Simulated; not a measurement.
# Timings for C2H8KNSn: HF and r²SCAN

C2H8KNSn has 13 atoms, and is taken here as neutral and with spin multiplicity 1. A run at the r²SCAN-D4/def2-SVP level (132 basis functions) needed 3.6 s, on 2 threads of an Arm Neoverse V2. Every run below took under ten seconds.

Neighbour distances include: K–Sn 3.18 Å, Sn–C 2.24 Å, K–N 3.26 Å, C–N 1.47 Å. Single points, computed with an electronic-structure code. Each one ran with 2 threads of an Arm Neoverse V2.
- r²SCAN-D4 (def2-SVP, 132 functions; no search from other starts; core potential): 3.6 s; energy −949.77528 hartree
- HF (STO-3G, 63 functions): 0.71 s; energy −6689.59940 hartree

No cost ratio is given, since the runs differ in settings.

The r²SCAN-D4/def2-SVP run was launched with `dft run input.yaml --threads 2 --pin off --max-ram 4350MiB --events-out events.jsonl --progress --plain --runs-dir runs`.

Times are wall-clock times, each measured once on a shared host, where other jobs can slow it. The program was a development build of December 2026, and later builds may differ in speed. Unless noted, its times include a search for a lower state from other starts. The results hold for the settings shown, and need not be converged.
